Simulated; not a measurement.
# The cost of calculations on C4H9NOSi2

C4H9NOSi2 (SMILES [SiH3]N([SiH3])c1ccco1) has 17 atoms, and is taken here as neutral and with spin multiplicity 1. A run at the CCSD(T)/def2-SVP level (165 basis functions) finished in 57 s, on 4 threads of an Arm Neoverse V1. Every run below took under a minute.

Neighbour distances include: Si–N 1.76 to 1.77 Å, C–O 1.35 to 1.36 Å, C–N 1.38 Å, C–C 1.36 to 1.43 Å. Single points, computed with an electronic-structure code. Each one ran with 4 threads of an Arm Neoverse V1.
- MP2 (def2-TZVPP, 396 functions; 16 frozen orbitals): 16 s; energy −865.35099 hartree, correlation energy −1.32139 hartree
- CCSD(T) (def2-SVP, 165 functions; 16 frozen orbitals): 57 s; energy −864.67641 hartree, correlation energy −1.17807 hartree

No ratio is drawn from the two times, since the runs differ in settings.

Another geometry was used too. Neighbour distances include: Si–N 1.74 to 1.76 Å, C–O 1.35 to 1.36 Å, C–N 1.37 Å, C–C 1.36 to 1.42 Å. Single point, run with an electronic-structure code. Settings: def2-SVP (165 functions); no search from other starts. r²SCAN-D4 took 2.8 s on 4 threads of an Arm Neoverse V1. Result: energy −866.19596 hartree.

The CCSD(T)/def2-SVP run was launched with `dft run input.yaml --threads 4 --pin off --max-ram 7830MiB --events-out events.jsonl --progress --plain --runs-dir runs`.

Each time is the wall time of a single run on a host shared with other jobs, which makes it rough. The times of the program are those of a development build of December 2026. Unless noted, its times include a search for a lower state from other starts. The results hold for the settings shown, and need not be converged.
